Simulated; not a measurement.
What HF and r²SCAN cost for C2HMgN

C2HMgN has 5 atoms, and is taken here as neutral and with spin multiplicity 3, which need not be its ground state. A run at the r²SCAN-D4/def2-SVP level (65 basis functions) finished in 3.6 s, on 1 thread of an Arm Neoverse V2. Every run below took under ten seconds.

Neighbour distances include: Mg–N 1.99 Å, Mg–C 2.09 to 2.39 Å, C–N 1.29 Å, C–C 1.39 Å. Single points, run with an electronic-structure code. Settings: unrestricted. Hardware for each run: 1 thread of an Arm Neoverse V2.

Method     Basis                    Energy (hartree)  Wall time  Notes
r²SCAN-D4  def2-SVP (65 functions)  −331.18561        3.6 s      no search from other starts
HF         STO-3G (25 functions)    −326.07960        0.36 s

No ratio is drawn from the two times, since the runs differ in settings. ⟨S²⟩ of the unrestricted determinant reaches 2.76, against 2.00 for a pure spin state.

The r²SCAN-D4/def2-SVP run was launched with:
    dft run input.yaml --threads 1 --pin off --max-ram 2610MiB --events-out events.jsonl --progress --plain --runs-dir runs

Each time is the wall time of a single run on a shared host, where other jobs can slow it. The times of the program are those of a development build of December 2026. Unless noted, its times include a search for a lower state from other starts. Results belong to these settings; their convergence is not shown here.
